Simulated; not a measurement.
# Timings for CdAl35N35: PBE, HSE06 and more

The system is a supercell of composition CdAl35N35 with a charge of +1 per cell. A run at the HSE06 level (71 atoms, 1×1×1 shifted k mesh) took 3.5 min, on 8 threads of an Intel Xeon Platinum 8259CL (Cascade Lake), building on an earlier run. Every run below took under five minutes.

Cell: 71 atoms, edges of 9.389, 9.389 and 10.035 Å, angles of 90°, 90° and 120°, 10.79 Å³ per atom. Single points with forces, computed with an electronic-structure code. Settings: a 1×1×1 shifted k mesh; spin-polarised; total moment held. Each run used 8 threads of an Intel Xeon Platinum 8259CL (Cascade Lake).
- PBE (plane waves to 420 eV with PAW (an earlier set); started from an earlier run): 6.5 s; gap 0.67 eV, largest force 0.010 eV/Å, net moment 1.00 μB
- r²SCAN (plane waves to 500 eV with PAW (an earlier set)): 27 s; gap 1.09 eV, largest force 0.230 eV/Å, net moment 1.00 μB
- HSE06 (plane waves to 420 eV with PAW (an earlier set); started from an earlier run; also populations, field gradients and analysis of states): 3.5 min; gap 1.53 eV, largest force 0.446 eV/Å, net moment 1.00 μB

No ratio to PBE is drawn for r²SCAN or HSE06, since the runs differ in settings. From PBE to HSE06 the gap goes from 0.67 to 1.53 eV.

The HSE06 run was launched with `dft run input.yaml --threads 8 --pin off --max-ram 19783MiB --backend cpu --events-out ev --progress --plain --runs-dir out`.

Each time is the wall time of a single run on a host shared with other jobs, which makes it rough. The program was a development build of December 2026, and later builds may differ in speed. With spin, its times can include a search for a lower state. Gaps lie between the cell's highest filled and lowest empty level on the k mesh. The 1×1×1 mesh is coarse, and a denser one would cost more. The results hold for the settings shown, and need not be converged.
